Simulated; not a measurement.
What PBE and r²SCAN cost for Ti3Si

The system is a crystal of composition Ti3Si. A relaxation of cell and atoms at the r²SCAN level (4 atoms, 12×12×12 k mesh) needed 71 s, on 1 thread of an Arm Neoverse V1. Every run below took under five minutes.

Starting cell: 4 atoms, space group Pm-3m, edges of 3.941 Å, angles of 90°, 15.31 Å³ per atom. Relaxations of cell and atoms, run with an electronic-structure code. Settings: a 12×12×12 k mesh; no spin polarisation. Each one ran with 1 thread of an Arm Neoverse V1.

Method  Basis        Relaxed volume (Å³/atom)  Gap (eV)  Wall time  Notes
PBE     PAW, 420 eV  15.66                     none      38 s
r²SCAN  PAW, 500 eV  15.53                     none      71 s       also fields on a grid

No cost ratio is given, since the runs differ in settings.

The r²SCAN run was launched with:
    dft run input.yaml --threads 1 --pin off --max-ram 3072MiB --backend cpu --events-out ev --progress --plain --runs-dir out

Times are wall-clock times, each measured once on a shared host, where other jobs can slow it. The times of the program are those of a development build of December 2026. The results hold for the settings shown, and need not be converged.
